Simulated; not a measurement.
# The cost of calculations on BeNi

The system is a crystal of composition BeNi. A relaxation of cell and atoms at the r²SCAN level (2 atoms, 8×8×8 k mesh) finished in 8.3 s, on 1 thread of an Arm Neoverse V2.

Starting cell: 2 atoms, space group Fm-3m, edges of 2.912 Å, angles of 60°, 8.73 Å³ per atom. Relaxations of cell and atoms, run with an electronic-structure code. Settings: an 8×8×8 k mesh; no spin polarisation.

| Method | Basis | Relaxed volume (Å³/atom) | Gap (eV) | Wall time | Hardware |
| --- | --- | --- | --- | --- | --- |
| PBE | PAW, 420 eV | 9.96 | none | 2.0 s | 1 thread, Intel Xeon 6975P-C (Granite Rapids) |
| r²SCAN | PAW, 500 eV | 9.66 | none | 8.3 s | 1 thread, Arm Neoverse V2 |

No cost ratio is given, since the runs differ in hardware and settings.

The r²SCAN run was launched with `dft run input.yaml --threads 1 --pin off --max-ram 3072MiB --backend cpu --events-out ev --progress --plain --runs-dir out`.

Each time is the wall time of a single run on a host shared with other jobs, which makes it rough. The times of the program are those of a development build of December 2026. The results hold for the settings shown, and need not be converged.
